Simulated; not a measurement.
# What MP2 and CCSD(T) cost for CH6LiSbSi

CH6LiSbSi (SMILES [Li][SiH2][SbH][CH3]) has 10 atoms, and is taken here as neutral and with spin multiplicity 1. A run at the CCSD(T)/def2-SVP level (97 basis functions) took 6.9 s, on 2 threads of an Arm Neoverse V2. Every run below took under ten seconds.

Neighbour distances include: Si–Sb 2.60 Å, C–Sb 2.18 Å, Li–Si 2.46 Å, Sb–H 1.73 Å. Single points, run with an electronic-structure code. Settings: core potential. Each run used 2 threads of an Arm Neoverse V2.

| Method | Basis | Energy (hartree) | Correlation energy (hartree) | Wall time | Notes |
| --- | --- | --- | --- | --- | --- |
| MP2 | def2-TZVPP (226 functions) | −577.71994 | −0.70849 | 4.5 s | 10 frozen orbitals |
| CCSD(T) | def2-SVP (97 functions) | −577.29697 | −0.44713 | 6.9 s | 10 frozen orbitals |

No cost ratio is given, since the runs differ in settings.

The CCSD(T)/def2-SVP run was launched with `dft run input.yaml --threads 2 --pin off --max-ram 4350MiB --events-out events.jsonl --progress --plain --runs-dir runs`.

Each time is the wall time of a single run on a host shared with other jobs, which makes it rough. The times of the program are those of a development build of December 2026. Unless noted, its times include a search for a lower state from other starts. Results belong to these settings; their convergence is not shown here.
